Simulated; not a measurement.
# How long does CCSD(T) take for C2H10AlP?

C2H10AlP has 14 atoms, and is taken here as neutral and with spin multiplicity 1. A run at the CCSD(T)/def2-TZVP level (196 basis functions) took 45 s, on 4 threads of an Arm Neoverse V1, building on an earlier run.

Neighbour distances include: Al–P 2.47 Å, C–P 1.84 Å, P–H 1.43 Å, Al–H 1.61 to 1.62 Å. Single points, run with an electronic-structure code. Settings: no search from other starts. Each run used 4 threads of an Arm Neoverse V1.

| Method | Basis | Energy (hartree) | Correlation energy (hartree) | HOMO–LUMO gap (eV) | Dipole (D) | Wall time | Notes |
| --- | --- | --- | --- | --- | --- | --- | --- |
| BLYP-D4 | def2-TZVP (196 functions) | −666.00879 | – | 5.41 | – | 2.0 s | started from an earlier run |
| PBE-D4 | def2-TZVP (196 functions) | −665.63543 | – | 5.40 | 5.33 | 2.5 s | started from an earlier run; also forces |
| r²SCAN-D4 | def2-TZVP (196 functions) | −665.94621 | – | 6.04 | – | 4.3 s | started from an earlier run |
| HF | 6-31G (64 functions) | −664.05809 | – | 13.71 | – | 0.30 s |  |
| B3LYP-D4 | def2-TZVP (196 functions) | −666.12536 | – | 7.05 | – | 2.7 s | started from an earlier run |
| PBE0-D4 | def2-TZVP (196 functions) | −665.71091 | – | 7.46 | – | 2.8 s | started from an earlier run |
| ωB97M-V | def2-TZVP (196 functions) | −665.93918 | – | 11.33 | – | 9.0 s | started from an earlier run |
| B2PLYP | def2-TZVP (196 functions) | −665.71214 | – | – | – | 4.6 s | 12 frozen orbitals; started from an earlier run |
| RPA@PBE | def2-TZVP (196 functions) | −665.29075 | −1.08635 | – | – | 4.6 s | 12 frozen orbitals; started from an earlier run |
| CCSD(T) | def2-TZVP (196 functions) | −664.94474 | −0.68727 | – | – | 45 s | 12 frozen orbitals; started from an earlier run |

No ratio to PBE-D4/def2-TZVP is drawn for the higher levels, since the runs differ in settings.

The CCSD(T)/def2-TZVP run was launched with `dft run in.yaml --threads 4 --pin off --events-out ev --progress --plain --max-ram 3916MiB`.

Each time is the wall time of a single run on a host shared with other jobs, which makes it rough. The program was a development build of December 2026, and later builds may differ in speed. Results belong to these settings; their convergence is not shown here.
